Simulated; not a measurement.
# Timings for SnPH2O: r²SCAN and PBE0

SnPH2O (SMILES [O]1[PH2+][Sn]1) has 5 atoms, and is taken here with a charge of +1 and with spin multiplicity 3, which need not be its ground state. A run at the PBE0/def2-TZVPD level (157 basis functions) needed 39 s, on 1 thread of an Intel Xeon at 2.5 GHz (Skylake/Cascade Lake).

Neighbour distances: Sn–P 2.62 Å, Sn–O 2.09 Å, P–O 1.67 Å, P–H 1.43 Å. Single point, run with an electronic-structure code. Settings: def2-TZVPD (157 functions); unrestricted; core potential. PBE0 took 39 s on 1 thread of an Intel Xeon at 2.5 GHz (Skylake/Cascade Lake). Result: energy −631.58264 hartree.

Another geometry was used too. Neighbour distances: Sn–P 2.96 Å, Sn–O 2.04 Å, P–O 1.71 Å, P–H 1.41 Å. Single point, computed with an electronic-structure code. Settings: def2-SVP (68 functions); unrestricted; no search from other starts; core potential. r²SCAN-D4 took 9.3 s on 1 thread of an Intel Xeon at 2.5 GHz (Skylake/Cascade Lake). Result: energy −631.58071 hartree.

The PBE0/def2-TZVPD run was launched with `dft run input.yaml --threads 1 --pin off --max-ram 2610MiB --events-out events.jsonl --progress --plain --runs-dir runs`.

Each time is the wall time of a single run on a host shared with other jobs, which makes it rough. The program was a development build of December 2026, and later builds may differ in speed. Unless noted, its times include a search for a lower state from other starts. The results hold for the settings shown, and need not be converged.
